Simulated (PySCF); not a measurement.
How long does CCSD take for NbH2O3F?

NbH2O3F (SMILES [O]=[Nb]([OH])([OH])[F]) has 7 atoms, and is taken here as neutral and with spin multiplicity 1. A run at the CCSD/def2-SVP level (97 basis functions) took 52 s in PySCF, on 1 thread of an Intel Xeon at 2.7 GHz. Every run below took under five minutes.

Neighbour distances: Nb–F 1.88 Å, Nb–O 1.69 to 1.89 Å, O–H 0.96 Å. Single points, run with PySCF 2.14.0. Settings: core potential. Hardware for each run: 1 thread of an Intel Xeon at 2.7 GHz.

Method     Basis                      Energy (hartree)  Correlation energy (hartree)  HOMO–LUMO gap (eV)  Dipole (D)  Wall time  Notes
BP86       def2-SVPD (142 functions)  −383.81951        –                             5.99                2.15        79 s       also forces
HF         def2-SVP (97 functions)    −381.50478        –                             15.79               2.39        12 s       also forces
B3LYP      def2-SVP (97 functions)    −383.70628        –                             8.03                2.29        41 s       also forces
CAM-B3LYP  def2-SVP (97 functions)    −383.54797        –                             11.17               2.29        67 s       also forces
PBE0       def2-SVP (97 functions)    −383.33868        –                             8.58                2.30        41 s       also forces
CCSD       def2-SVP (97 functions)    −382.57353        −1.06875                      –                   –           52 s       4 frozen orbitals

With matching settings and hardware, PBE0/def2-SVP took about 3.4 times as long as HF/def2-SVP. No ratio to HF/def2-SVP is drawn for CCSD/def2-SVP, since the runs differ in settings.

The CCSD/def2-SVP run was launched with:
    OMP_NUM_THREADS=1 python input.py

Times are wall-clock times, each measured once on a shared host, where other jobs can slow it. The results hold for the settings shown, and need not be converged.
